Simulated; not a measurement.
# What PBEsol and r²SCAN cost for BaPtH6

The system is a crystal of composition BaPtH6. A relaxation of cell and atoms at the r²SCAN+rVV10 level (8 atoms, 8×4×6 k mesh) finished in 4.1 min, on 4 threads of an Intel Xeon at 2.5 GHz (Skylake/Cascade Lake).

Starting cell: 8 atoms, space group Pmm2, edges of 3.331, 6.951 and 4.274 Å, angles of 90°, 12.37 Å³ per atom. Relaxation of cell and atoms, computed with an electronic-structure code. Further output: fields on a grid. Settings: plane waves to 500 eV with PAW; an 8×4×6 k mesh; no spin polarisation. r²SCAN+rVV10 took 4.1 min on 4 threads of an Intel Xeon at 2.5 GHz (Skylake/Cascade Lake). Result: relaxed volume 12.89 Å³/atom, gap 0.24 eV.

Starting cell: 8 atoms, space group Pmm2, edges of 4.307, 5.139 and 4.568 Å, angles of 90°, 12.64 Å³ per atom. Relaxation of cell and atoms, computed with an electronic-structure code. Settings: plane waves to 420 eV with PAW; a 6×4×6 k mesh; no spin polarisation. PBEsol took 4.6 min on 4 threads of an Intel Xeon at 2.5 GHz (Skylake/Cascade Lake). Result: relaxed volume 12.37 Å³/atom, gap 0.95 eV.

The r²SCAN+rVV10 run was launched with `dft run input.yaml --threads 4 --pin off --max-ram 4608MiB --backend cpu --events-out ev --progress --plain --runs-dir out`.

Each time is the wall time of a single run on a host shared with other jobs, which makes it rough. The program was a development build of December 2026, and later builds may differ in speed. Gaps are read on the k mesh, which can miss the band edges. The results hold for the settings shown, and need not be converged.
